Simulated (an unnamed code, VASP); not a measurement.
# P: results and run times by method

The system is a crystal of composition P. A run at the r²SCAN level (1 atom, 20×20×20 k mesh) needed 6.1 s in the unnamed code, on 1 thread of an Arm Neoverse V2.

Cell: 1 atom, space group Fm-3m, edges of 2.741 Å, angles of 60°, 14.56 Å³ per atom. Single points with forces, stress and bands on a path, run with the unnamed code. Settings: a 20×20×20 k mesh; no spin polarisation. Each run used 1 thread of an Arm Neoverse V2.

| Method | Basis | Gap (eV) | Pressure (GPa) | Wall time | Notes |
| --- | --- | --- | --- | --- | --- |
| LDA | all-electron LAPW | none | −4.5 | 7.1 s |  |
| PBEsol | all-electron LAPW | none | −3.9 | 7.7 s |  |
| r²SCAN | PAW (an earlier set), 500 eV | none | 0.7 | 6.1 s | also fields on a grid and field gradients |

No ratio to LDA is drawn for r²SCAN, since the runs differ in settings.

Starting cell: 1 atom, space group Fm-3m, edges of 2.710 Å, angles of 60°, 14.08 Å³ per atom. Relaxation of cell and atoms, run with VASP 6.6.1. Settings: plane waves to 600 eV with PAW (P); a 24×24×24 k mesh; no spin polarisation; r²SCAN. Result: relaxed volume 14.68 Å³/atom, no gap.

The r²SCAN (unnamed code) run was launched with `dft run input.yaml --threads 1 --pin off --max-ram 2048MiB --backend cpu --events-out ev --progress --plain --runs-dir out`.

Each time is the wall time of a single run on a shared host, where other jobs can slow it. The times of the unnamed code are those of a development build of December 2026. The results hold for the settings shown, and need not be converged.
